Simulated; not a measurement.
# The cost of calculations on Mg4O5

Mg4O5 has 9 atoms, and is taken here with a charge of +1 and with spin multiplicity 2. A run at the PBE0-D4/def2-TZVP level (283 basis functions) took 88 s, on 4 threads of an Arm Neoverse V1. Every run below took under five minutes.

Neighbour distances: Mg–Mg 3.13 to 3.20 Å, Mg–O 1.82 to 1.95 Å, O–O 1.55 Å. Single points, run with an electronic-structure code. Settings: def2-TZVP (283 functions); unrestricted; no search from other starts. Each run used 4 threads of an Arm Neoverse V1.
- PBE-D4 (started from an earlier run): 15 s; energy −1175.70434 hartree
- PBE0-D4: 88 s; energy −1175.71766 hartree
- r²SCANh-D4 (started from an earlier run): 1.7 min; energy −1176.24469 hartree

No ratio to PBE-D4 is drawn for PBE0-D4 or r²SCANh-D4, because of different settings or a start from an earlier run.

The PBE0-D4 run was launched with `dft run in.yaml --threads 4 --pin off --events-out ev --progress --plain --max-ram 4787MiB`.

Times are wall-clock times, each measured once on a shared host, where other jobs can slow it. The times of the program are those of a development build of December 2026. Results belong to these settings; their convergence is not shown here.
